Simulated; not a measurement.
The cost of calculations on InSi47C48H

The system is a supercell of composition InSi47C48H with a charge of −1 per cell. A run at the HSE06 level (97 atoms, 1×1×1 shifted k mesh) took 9.3 min, on 8 threads of an Arm Neoverse V2, building on an earlier run. Every run below took under ten minutes.

Cell: 97 atoms, edges of 10.718, 10.718 and 10.129 Å, angles of 90°, 90° and 120°, 10.39 Å³ per atom. Single points with forces, run with an electronic-structure code. Settings: spin-polarised; total moment held. Each one ran with 8 threads of an Arm Neoverse V2.

Method  Basis                         k mesh         Gap (eV)  Largest force (eV/Å)  Net moment (μB)  Wall time  Notes
PBE     PAW (an earlier set), 420 eV  2×2×2 shifted  none      0.214                 1.00             88 s       started from an earlier run; also populations, field gradients and analysis of states
r²SCAN  PAW (an earlier set), 500 eV  1×1×1 shifted  0.09      0.435                 1.00             51 s
HSE06   PAW (an earlier set), 420 eV  1×1×1 shifted  –         0.283                 –                9.3 min    started from an earlier run; also populations, field gradients and analysis of states

No ratio to PBE is drawn for r²SCAN or HSE06, since the runs differ in settings. At one k point in this cell, the results of HSE06 may be off.

The HSE06 run was launched with:
    dft run input.yaml --threads 8 --pin off --max-ram 19783MiB --backend cpu --events-out ev --progress --plain --runs-dir out

Each time is the wall time of a single run on a host shared with other jobs, which makes it rough. The program was a development build of December 2026, and later builds may differ in speed. With spin, its times can include a search for a lower state. Gaps lie between the cell's highest filled and lowest empty level on the k mesh. Results belong to these settings; their convergence is not shown here.
